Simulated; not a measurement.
# How long does CCSD(T) take for C2H8BNSi?

C2H8BNSi (SMILES CN1B[SiH]1C) has 13 atoms, and is taken here as neutral and with spin multiplicity 1. A run at the CCSD(T)/def2-TZVPP level (278 basis functions) needed 3.3 min, on 4 threads of an Arm Neoverse V1.

Neighbour distances include: Si–N 1.76 Å, Si–C 1.87 Å, B–Si 1.92 Å, C–N 1.44 Å. Single points, run with an electronic-structure code. Each one ran with 4 threads of an Arm Neoverse V1.

| Method | Basis | Energy (hartree) | Correlation energy (hartree) | HOMO–LUMO gap (eV) | Dipole (D) | Wall time | Notes |
| --- | --- | --- | --- | --- | --- | --- | --- |
| PBE-D4 | def2-TZVPP (278 functions) | −449.83248 | – | 4.55 | 1.76 | 3.0 s | also forces |
| r²SCAN-D4 | def2-TZVPP (278 functions) | −450.07443 | – | 5.05 | 1.73 | 5.5 s | also forces |
| PBE0-D4 | def2-TZVPP (278 functions) | −449.88408 | – | 6.58 | – | 3.3 s |  |
| ωB97M-V | def2-TZVPP (278 functions) | −450.09238 | – | 10.49 | 1.62 | 13 s | also forces |
| ωB97X-V | def2-TZVPP (278 functions) | −450.10616 | – | 10.94 | – | 9.0 s |  |
| B2PLYP | def2-TZVPP (278 functions) | −449.92833 | – | – | – | 6.0 s | 9 frozen orbitals |
| MP2 | def2-QZVPP (538 functions) | −449.37786 | −0.82853 | – | – | 34 s | 9 frozen orbitals |
| CCSD(T) | def2-TZVPP (278 functions) | −449.39476 | −0.86208 | – | – | 3.3 min | 9 frozen orbitals |

At the same numerical settings on the same kind of machine, r²SCAN-D4/def2-TZVPP took about 1.8 times as long as PBE-D4/def2-TZVPP, and ωB97M-V/def2-TZVPP about 4.3 times. No ratio to PBE-D4/def2-TZVPP is drawn for the other higher levels, since the runs differ in settings.

The CCSD(T)/def2-TZVPP run was launched with `dft run in.yaml --threads 4 --pin off --events-out ev --progress --plain --max-ram 10444MiB`.

Times are wall-clock times, each measured once on a shared host, where other jobs can slow it. The program was a development build of December 2026, and later builds may differ in speed. Unless noted, its times include a search for a lower state from other starts. Results belong to these settings; their convergence is not shown here.
